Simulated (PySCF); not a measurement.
What LC-ωPBE and M06-2X cost for C2H2Br2F2

C2H2Br2F2 (SMILES FC(F)(Br)CBr) has 8 atoms, and is taken here as neutral and with spin multiplicity 1. A run at the M06-2X/def2-TZVP level (232 basis functions) needed 25 s in PySCF, on 1 thread of an Arm Neoverse V1. Every run below took under a minute.

Neighbour distances: C–Br 1.92 to 1.95 Å, C–F 1.33 to 1.34 Å, C–C 1.52 Å, C–H 1.10 Å. Single points, run with PySCF 2.14.0 (with in-house routines). Settings: density fitting. Each one ran with 1 thread of an Arm Neoverse V1.

Method   Basis                      Energy (hartree)  HOMO–LUMO gap (eV)  Dipole (D)  Wall time
LC-ωPBE  6-31G* (124 functions)     −5423.91673       12.78               1.75        14 s
M06-2X   def2-TZVP (232 functions)  −5425.50594       9.81                1.66        25 s

No ratio is drawn from the two times, since the runs differ in settings.

Times are wall-clock times, each measured once on a shared host, where other jobs can slow it. Results belong to these settings; their convergence is not shown here.
